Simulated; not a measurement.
C5H5FOS at 3 levels of theory: results, times and hardware

C5H5FOS (SMILES COc1csc(F)c1) has 13 atoms, and is taken here as neutral and with spin multiplicity 1. A run at the CCSD(T)/def2-SVP level (141 basis functions) finished in 62 s, on 2 threads of an Arm Neoverse V1. Every run below took under five minutes.

Neighbour distances include: C–S 1.73 Å, C–F 1.32 Å, C–O 1.34 to 1.40 Å, C–C 1.36 to 1.43 Å. Single points, computed with an electronic-structure code. Each one ran with 2 threads of an Arm Neoverse V1.

Method   Basis                       Energy (hartree)  Correlation energy (hartree)  Wall time  Notes
MP2      def2-TZVPP (329 functions)  −765.64222        −1.45141                      20 s       12 frozen orbitals
CCSD(T)  def2-SVP (141 functions)    −764.85969        −1.24187                      62 s       12 frozen orbitals

No ratio is drawn from the two times, since the runs differ in settings.

Another geometry was used too. Neighbour distances include: C–S 1.73 Å, C–F 1.33 Å, C–O 1.35 to 1.41 Å, C–C 1.35 to 1.43 Å. Single point, run with an electronic-structure code. Settings: def2-SVP (141 functions); no search from other starts. r²SCAN-D4 took 3.6 s on 2 threads of an Arm Neoverse V1. Result: energy −766.13997 hartree, HOMO–LUMO gap 4.63 eV.

The CCSD(T)/def2-SVP run was launched with:
    dft run input.yaml --threads 2 --pin off --max-ram 5220MiB --events-out events.jsonl --progress --plain --runs-dir runs

Times are wall-clock times, each measured once on a shared host, where other jobs can slow it. The program was a development build of December 2026, and later builds may differ in speed. Unless noted, its times include a search for a lower state from other starts. The results hold for the settings shown, and need not be converged.
